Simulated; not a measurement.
# The cost of calculations on CH4AlClSe

CH4AlClSe (SMILES [CH3][Al]([Cl])[SeH]) has 8 atoms, and is taken here as neutral and with spin multiplicity 1. A run at the CCSD(T)/def2-TZVPP level (219 basis functions) needed 68 s, on 4 threads of an AMD EPYC 7R43 (Zen 3). Every run below took under five minutes.

Neighbour distances include: Al–Se 2.31 Å, Al–Cl 2.10 Å, Al–C 1.94 Å, Se–H 1.47 Å. Single points, run with an electronic-structure code. Each run used 4 threads of an AMD EPYC 7R43 (Zen 3).

| Method | Basis | Energy (hartree) | Correlation energy (hartree) | HOMO–LUMO gap (eV) | Dipole (D) | Wall time | Notes |
| --- | --- | --- | --- | --- | --- | --- | --- |
| BLYP-D4 | def2-TZVPP (219 functions) | −3144.88589 | – | 4.72 | – | 1.5 s |  |
| revPBE-D4 | def2-TZVPP (219 functions) | −3144.52940 | – | 4.83 | – | 1.5 s |  |
| B97M-V | def2-TZVPP (219 functions) | −3144.25122 | – | 5.31 | – | 6.0 s |  |
| r²SCAN-D4 | def2-TZVPP (219 functions) | −3144.77460 | – | 5.36 | 2.32 | 3.5 s | also forces |
| HSE06-D4 | def2-TZVPP (219 functions) | −3144.25687 | – | 5.88 | – | 2.8 s |  |
| PBE0-D4 | def2-TZVPP (219 functions) | −3144.27044 | – | 6.64 | – | 2.6 s |  |
| r²SCANh-D4 | def2-TZVPP (219 functions) | −3144.76738 | – | 6.02 | – | 4.1 s |  |
| PBE-QIDH | def2-TZVPP (219 functions) | −3143.77302 | – | – | – | 4.2 s | 20 frozen orbitals |
| MP2 | def2-QZVPP (406 functions) | −3142.75538 | −1.05491 | – | – | 14 s | 20 frozen orbitals |
| RPA@PBE | def2-TZVPP (219 functions) | −3142.74600 | −1.16518 | – | – | 3.6 s | 20 frozen orbitals |
| CCSD(T) | def2-TZVPP (219 functions) | −3142.41671 | −0.78504 | – | – | 68 s | 20 frozen orbitals |

With matching settings and hardware, PBE-QIDH/def2-TZVPP took about 2.8 times as long as BLYP-D4/def2-TZVPP, RPA@PBE/def2-TZVPP about 2.4 times and CCSD(T)/def2-TZVPP about 45 times. No ratio to BLYP-D4/def2-TZVPP is drawn for r²SCAN-D4/def2-TZVPP or MP2/def2-QZVPP, since the runs differ in settings.

The CCSD(T)/def2-TZVPP run was launched with `dft run in.yaml --threads 4 --pin off --events-out ev --progress --plain --max-ram 10444MiB`.

Times are wall-clock times, each measured once on a shared host, where other jobs can slow it. The times of the program are those of a development build of December 2026. Unless noted, its times include a search for a lower state from other starts. Results belong to these settings; their convergence is not shown here.
